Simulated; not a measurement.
# How long does PBE0 take for In2I4Cl2?

In2I4Cl2 has 8 atoms, and is taken here with a charge of +1 and with spin multiplicity 2. A run at the PBE0-D4/def2-SVP level (192 basis functions) finished in 44 s, on 4 threads of an Arm Neoverse V2. Every run below took under a minute.

Neighbour distances: In–I 2.67 Å, In–Cl 2.57 Å. Single points, run with an electronic-structure code. Settings: def2-SVP (192 functions); unrestricted; no search from other starts; core potential. Each run used 4 threads of an Arm Neoverse V2.
- BLYP-D4 (started from an earlier run): 28 s; energy −2490.93278 hartree
- PBE-D4 (started from an earlier run): 25 s; energy −2490.81725 hartree
- PBE0-D4: 44 s; energy −2490.97665 hartree

No ratio to PBE-D4 is drawn for PBE0-D4, since the runs differ in settings.

The PBE0-D4 run was launched with `dft run in.yaml --threads 4 --pin off --events-out ev --progress --plain --max-ram 6963MiB`.

Each time is the wall time of a single run on a host shared with other jobs, which makes it rough. The times of the program are those of a development build of December 2026. The results hold for the settings shown, and need not be converged.
